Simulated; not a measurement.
# AlSi2H6O2Cl at 2 levels of theory: results, times and hardware

AlSi2H6O2Cl has 12 atoms, and is taken here as neutral and with spin multiplicity 1. A run at the r²SCAN-D4/def2-SVP level (130 basis functions) needed 4.5 s, on 2 threads of an Arm Neoverse V1. Every run below took under ten seconds.

Neighbour distances include: Si–Cl 2.10 Å, Al–Cl 2.24 Å, Si–O 1.59 to 1.68 Å, Al–O 1.72 Å. Single points, computed with an electronic-structure code. Hardware for each run: 2 threads of an Arm Neoverse V1.
- r²SCAN-D4 (def2-SVP, 130 functions; no search from other starts): 4.5 s; energy −1435.17974 hartree, HOMO–LUMO gap 5.50 eV
- HF (STO-3G, 52 functions): 0.63 s; energy −1416.15751 hartree

No cost ratio is given, since the runs differ in settings.

The r²SCAN-D4/def2-SVP run was launched with `dft run input.yaml --threads 2 --pin off --max-ram 6090MiB --events-out events.jsonl --progress --plain --runs-dir runs`.

Each time is the wall time of a single run on a shared host, where other jobs can slow it. The program was a development build of December 2026, and later builds may differ in speed. Unless noted, its times include a search for a lower state from other starts. Results belong to these settings; their convergence is not shown here.
